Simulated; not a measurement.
# What LDA and r²SCAN cost for CeSe2

The system is a crystal of composition CeSe2. A run at the r²SCAN level (12 atoms, 4×4×4 k mesh) finished in 62 s, on 4 threads of an Arm Neoverse V1. Every run below took under five minutes.

Cell: 12 atoms, space group Fd-3m, edges of 8.518 Å, angles of 60°, 36.42 Å³ per atom. Single points with forces, stress and populations, computed with an electronic-structure code. Settings: a 4×4×4 k mesh; no spin polarisation. Each run used 4 threads of an Arm Neoverse V1.

| Method | Basis | Gap (eV) | Pressure (GPa) | Largest force (eV/Å) | Wall time | Notes |
| --- | --- | --- | --- | --- | --- | --- |
| LDA | PAW, 420 eV | 0.97 | −3.2 | 0.422 | 12 s |  |
| PBEsol | PAW, 420 eV | 1.00 | −2.0 | 0.278 | 12 s |  |
| r²SCAN | PAW, 500 eV | 1.17 | −0.6 | 0.031 | 62 s | also fields on a grid |

No ratio to LDA is drawn for r²SCAN, since the runs differ in settings.

The r²SCAN run was launched with `dft run input.yaml --threads 4 --pin off --max-ram 8192MiB --backend cpu --events-out ev --progress --plain --runs-dir out`.

Times are wall-clock times, each measured once on a host shared with other jobs, which makes it rough. The times of the program are those of a development build of December 2026. Gaps are read on the k mesh, which can miss the band edges. The results hold for the settings shown, and need not be converged.
